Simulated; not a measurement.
How long does r²SCAN take for Re7B3?

The system is a crystal of composition Re7B3. A relaxation of cell and atoms at the r²SCAN level (20 atoms, 6×6×8 k mesh) needed 3.8 min, on 8 threads of an Arm Neoverse V2. Every run below took under five minutes.

Starting cell: 20 atoms, space group P6_3mc, edges of 7.521, 7.521 and 4.894 Å, angles of 90°, 90° and 120°, 11.99 Å³ per atom. Relaxations of cell and atoms, run with an electronic-structure code. Settings: a 6×6×8 k mesh; no spin polarisation.

Method  Basis        Relaxed volume (Å³/atom)  Gap (eV)  Wall time  Hardware
PBE     PAW, 420 eV  12.10                     none      1.8 min    4 threads, AMD EPYC 9R14 (Zen 4)
r²SCAN  PAW, 500 eV  11.91                     none      3.8 min    8 threads, Arm Neoverse V2

No cost ratio is given, since the runs differ in hardware and settings.

The r²SCAN run was launched with:
    dft run input.yaml --threads 8 --pin off --max-ram 22528MiB --backend cpu --events-out ev --progress --plain --runs-dir out

Each time is the wall time of a single run on a shared host, where other jobs can slow it. The times of the program are those of a development build of December 2026. The results hold for the settings shown, and need not be converged.
